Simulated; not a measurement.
# The cost of calculations on Al2SnAsH2

Al2SnAsH2 (SMILES [AlH][As][Sn][AlH]) has 6 atoms, and is taken here as neutral and with spin multiplicity 2. A run at the r²SCAN-D4/def2-SVP level (104 basis functions) finished in 5.1 s, on 2 threads of an Intel Xeon Platinum 8259CL (Cascade Lake). Every run below took under ten seconds.

Neighbour distances: Sn–As 2.66 Å, Al–Sn 2.50 Å, Al–As 2.27 Å, Al–H 1.61 to 1.62 Å. Single points, computed with an electronic-structure code. Settings: unrestricted. Hardware for each run: 2 threads of an Intel Xeon Platinum 8259CL (Cascade Lake).

| Method | Basis | Energy (hartree) | Wall time | Notes |
| --- | --- | --- | --- | --- |
| r²SCAN-D4 | def2-SVP (104 functions) | −2935.80392 | 5.1 s | no search from other starts; core potential |
| HF | STO-3G (65 functions) | −8651.65137 | 6.0 s |  |

No cost ratio is given, since the runs differ in settings.

The r²SCAN-D4/def2-SVP run was launched with `dft run input.yaml --threads 2 --pin off --max-ram 4350MiB --events-out events.jsonl --progress --plain --runs-dir runs`.

Each time is the wall time of a single run on a shared host, where other jobs can slow it. The program was a development build of December 2026, and later builds may differ in speed. Unless noted, its times include a search for a lower state from other starts. The results hold for the settings shown, and need not be converged.
